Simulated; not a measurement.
# Timings for CHGaP: PBE, CCSDT(Q) and more

CHGaP has 4 atoms, and is taken here as neutral and with spin multiplicity 4, which need not be its ground state. A run at the CCSDT(Q)/cc-pVDZ level (64 basis functions) finished in 7.2 min, on 1 thread of an Intel Xeon at 2.5 GHz. Every run below took under ten minutes.

Neighbour distances: Ga–P 2.16 Å, Ga–C 1.85 Å, C–H 1.08 Å. Single points, run with an electronic-structure code. Settings: cc-pVDZ (64 functions); unrestricted. Each run used 1 thread of an Intel Xeon at 2.5 GHz.

| Method | Energy (hartree) | Correlation energy (hartree) | Wall time | Notes |
| --- | --- | --- | --- | --- |
| LDA | −2300.04129 | – | 19 s |  |
| PBE | −2304.20823 | – | 35 s |  |
| r²SCAN | −2304.65258 | – | 57 s |  |
| HF | −2302.28677 | – | 38 s |  |
| B3LYP | −2304.77411 | – | 24 s |  |
| PBE0 | −2304.27952 | – | 29 s |  |
| ωB97M-V | −2304.56064 | – | 78 s |  |
| B2PLYP | −2304.11333 | – | 55 s | 20 frozen orbitals |
| MP2 | −2302.50351 | −0.21675 | 6.0 s | 20 frozen orbitals; no search from other starts |
| RPA@PBE | −2302.67856 | −0.44488 | 49 s | 20 frozen orbitals |
| CCSD(T) | −2302.55888 | −0.27212 | 2.2 min | 20 frozen orbitals |
| CCSDT(Q) | −2302.56241 | −0.27564 | 7.2 min | 20 frozen orbitals |

No ratio to PBE is drawn for the higher levels, because of different settings or searches for a lower state. ⟨S²⟩ of the unrestricted determinant reaches 4.01, against 3.75 for a pure spin state. CCSDT(Q) lies 3.53 millihartree below CCSD(T). A busy host probably lengthened several of these runs.

The CCSDT(Q) run was launched with `dft run in.yaml --threads 1 --pin off --events-out ev --progress --plain --max-ram 2393MiB`.

Each time is the wall time of a single run on a shared host, where other jobs can slow it. The times of the program are those of a development build of December 2026. Unless noted, its times include a search for a lower state from other starts. Results belong to these settings; their convergence is not shown here.
